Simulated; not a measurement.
# C4H6BF3 at 3 levels of theory: results, times and hardware

C4H6BF3 (SMILES BC1(C(F)(F)F)CC1) has 14 atoms, and is taken here as neutral and with spin multiplicity 1. A run at the CCSD(T)/def2-SVP level (142 basis functions) took 25 s, on 2 threads of an Intel Xeon 6975P-C (Granite Rapids). Every run below took under a minute.

Neighbour distances include: C–F 1.35 to 1.36 Å, C–C 1.48 to 1.54 Å, B–C 1.54 Å, C–H 1.10 Å. Single points, computed with an electronic-structure code. Each run used 2 threads of an Intel Xeon 6975P-C (Granite Rapids).

| Method | Basis | Energy (hartree) | Correlation energy (hartree) | Wall time | Notes |
| --- | --- | --- | --- | --- | --- |
| MP2 | def2-TZVPP (332 functions) | −479.63315 | −1.49979 | 15 s | 8 frozen orbitals |
| CCSD(T) | def2-SVP (142 functions) | −478.82412 | −1.25824 | 25 s | 8 frozen orbitals |

No ratio is drawn from the two times, since the runs differ in settings.

Another geometry was used too. Neighbour distances include: C–F 1.35 Å, C–C 1.48 to 1.53 Å, B–C 1.54 Å, C–H 1.08 Å. Single point, computed with an electronic-structure code. Settings: def2-SVP (142 functions); no search from other starts. r²SCAN-D4 took 2.3 s on 2 threads of an Intel Xeon 6975P-C (Granite Rapids). Result: energy −479.78640 hartree, HOMO–LUMO gap 5.81 eV.

The CCSD(T)/def2-SVP run was launched with `dft run input.yaml --threads 2 --pin off --max-ram 5220MiB --events-out events.jsonl --progress --plain --runs-dir runs`.

Each time is the wall time of a single run on a host shared with other jobs, which makes it rough. The times of the program are those of a development build of December 2026. Unless noted, its times include a search for a lower state from other starts. The results hold for the settings shown, and need not be converged.
